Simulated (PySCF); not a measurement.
# The cost of calculations on C5H13As

C5H13As (SMILES CCC[AsH]CC) has 19 atoms, and is taken here as neutral and with spin multiplicity 1. An NMR calculation at the WP04/pcSseg-1 level (191 basis functions) needed 31 s in PySCF, on 1 thread of an Arm Neoverse V1. Every run below took under a minute.

Neighbour distances: C–As 1.99 Å, C–C 1.52 Å, As–H 1.51 Å, C–H 1.09 to 1.10 Å. NMR calculations with field gradients, computed with PySCF 2.14.0 (with in-house routines). Settings: density fitting. Hardware for each run: 1 thread of an Arm Neoverse V1.
- PBE (6-31G*, 128 functions; continuum solvent, chloroform): 18 s; mean C shielding 168.9 ppm, mean H shielding 30.56 ppm, HOMO–LUMO gap 5.74 eV
- WP04 (pcSseg-1, 191 functions): 31 s; mean C shielding 149.8 ppm, mean H shielding 30.56 ppm, HOMO–LUMO gap 6.87 eV

No cost ratio is given, since the runs differ in settings.

Times are wall-clock times, each measured once on a host shared with other jobs, which makes it rough. Results belong to these settings; their convergence is not shown here.
